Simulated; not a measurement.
# What r²SCAN and CCSD(T) cost for C8H5F

C8H5F (SMILES C#CC=C1C=CC(F)=C1) has 14 atoms, and is taken here as neutral and with spin multiplicity 1. A run at the CCSD(T)/def2-SVP level (151 basis functions) took 49 s, on 4 threads of an Arm Neoverse V1.

Neighbour distances: C–F 1.33 Å, C–C 1.22 to 1.47 Å, C–H 1.07 to 1.10 Å. Single points, computed with an electronic-structure code. Each run used 4 threads of an Arm Neoverse V1.

| Method | Basis | Energy (hartree) | Correlation energy (hartree) | Wall time | Notes |
| --- | --- | --- | --- | --- | --- |
| MP2 | def2-TZVPP (349 functions) | −406.80032 | −1.47871 | 14 s | 9 frozen orbitals |
| CCSD(T) | def2-SVP (151 functions) | −406.16041 | −1.30118 | 49 s | 9 frozen orbitals |

No cost ratio is given, since the runs differ in settings.

Another geometry was used too. Neighbour distances: C–F 1.34 Å, C–C 1.20 to 1.46 Å, C–H 1.05 to 1.08 Å. Single point, computed with an electronic-structure code. Settings: def2-SVP (151 functions); no search from other starts. r²SCAN-D4 took 2.2 s on 4 threads of an Arm Neoverse V1. Result: energy −407.05048 hartree.

The CCSD(T)/def2-SVP run was launched with `dft run input.yaml --threads 4 --pin off --max-ram 7830MiB --events-out events.jsonl --progress --plain --runs-dir runs`.

Times are wall-clock times, each measured once on a shared host, where other jobs can slow it. The program was a development build of December 2026, and later builds may differ in speed. Unless noted, its times include a search for a lower state from other starts. Results belong to these settings; their convergence is not shown here.
